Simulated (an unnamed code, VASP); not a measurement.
# How long does G₀W₀@r²SCAN take for PbS?

The system is a crystal of composition PbS. A run at the G₀W₀@r²SCAN level (4 atoms, 6×6×2 k mesh) needed 15 min in the unnamed code, on 2 threads of an Arm Neoverse V1.

Cell: 4 atoms, space group P6_3/mmc, edges of 4.997, 4.997 and 5.997 Å, angles of 90°, 90° and 120°, 32.42 Å³ per atom. Single points, computed with the unnamed code. Settings: no spin polarisation.

| Method | Basis | k mesh | Gap (eV) | Pressure (GPa) | Wall time | Hardware | Notes |
| --- | --- | --- | --- | --- | --- | --- | --- |
| PBE | PAW, 420 eV | 6×6×4 | 1.42 | 0.8 | 2.8 s | 2 threads, Arm Neoverse V1 | also forces, stress and bands on a path |
| r²SCAN | PAW, 500 eV | 6×6×4 | 1.72 | 0.0 | 5.1 s | 2 threads, Arm Neoverse V1 | also forces and stress |
| HSE06 | PAW, 420 eV | 6×6×2 | 1.98 | 0.8 | 96 s | 4 threads, Arm Neoverse N1 | also forces, stress and bands on a path |
| G₀W₀@r²SCAN | PAW, 500 eV | 6×6×2 | 1.98 | – | 15 min | 2 threads, Arm Neoverse V1 | 487 empty bands; screening to 140 eV; contour deformation |

No ratio to PBE is drawn for r²SCAN, HSE06 or G₀W₀@r²SCAN, since the runs differ in hardware or settings. The 1.98 eV of G₀W₀@r²SCAN is a quasiparticle gap; its starting point has 1.71 eV.

Starting cell: 4 atoms, space group P6_3/mmc, edges of 4.154, 4.154 and 7.360 Å, angles of 90°, 90° and 120°, 27.50 Å³ per atom. Relaxations of cell and atoms, run with VASP 6.6.1. Settings: a 6×6×4 k mesh; no spin polarisation.

| Method | Basis | Relaxed volume (Å³/atom) | Gap (eV) |
| --- | --- | --- | --- |
| LDA | PAW (Pb_d, S), 500 eV | 25.24 | none |
| r²SCAN | PAW (Pb_d, S), 550 eV | 26.99 | 0.25 |

Starting cell: 4 atoms, space group P6_3/mmc, edges of 4.123, 4.123 and 7.334 Å, angles of 90°, 90° and 120°, 27.00 Å³ per atom. Relaxation of cell and atoms, run with the unnamed code. Settings: plane waves to 420 eV with PAW; a 6×6×2 k mesh; no spin polarisation. HSE06 took 1.9 min on 2 threads of an Arm Neoverse V1. Result: relaxed volume 26.99 Å³/atom, gap 0.29 eV.

The G₀W₀@r²SCAN run was launched with `dft run input.yaml --threads 2 --pin off --max-ram 3686MiB --backend cpu --events-out ev --progress --plain --runs-dir out`.

Times are wall-clock times, each measured once on a shared host, where other jobs can slow it. The times of the unnamed code are those of a development build of December 2026. Gaps are read on the k mesh, which can miss the band edges. The results hold for the settings shown, and need not be converged.
